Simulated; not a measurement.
What HF and r²SCAN cost for Si2NHClF2

Si2NHClF2 (SMILES F[Si](F)(Cl)[NH+]=[Si]) has 7 atoms, and is taken here with a charge of +1 and with spin multiplicity 1. A run at the r²SCAN-D4/def2-SVP level (101 basis functions) took 3.3 s, on 1 thread of an Intel Xeon Platinum 8259CL (Cascade Lake).

Neighbour distances: Si–Cl 1.93 Å, Si–F 1.59 Å, Si–N 1.66 to 1.82 Å, N–H 1.02 Å. Single points, computed with an electronic-structure code. Each run used 1 thread of an Intel Xeon Platinum 8259CL (Cascade Lake).

Method     Basis                     Energy (hartree)  HOMO–LUMO gap (eV)  Wall time  Notes
r²SCAN-D4  def2-SVP (101 functions)  −1293.40449       4.18                3.3 s      no search from other starts
HF         STO-3G (43 functions)     −1276.13401       –                   0.48 s

No ratio is drawn from the two times, since the runs differ in settings.

The r²SCAN-D4/def2-SVP run was launched with:
    dft run input.yaml --threads 1 --pin off --max-ram 2610MiB --events-out events.jsonl --progress --plain --runs-dir runs

Times are wall-clock times, each measured once on a shared host, where other jobs can slow it. The program was a development build of December 2026, and later builds may differ in speed. Unless noted, its times include a search for a lower state from other starts. Results belong to these settings; their convergence is not shown here.
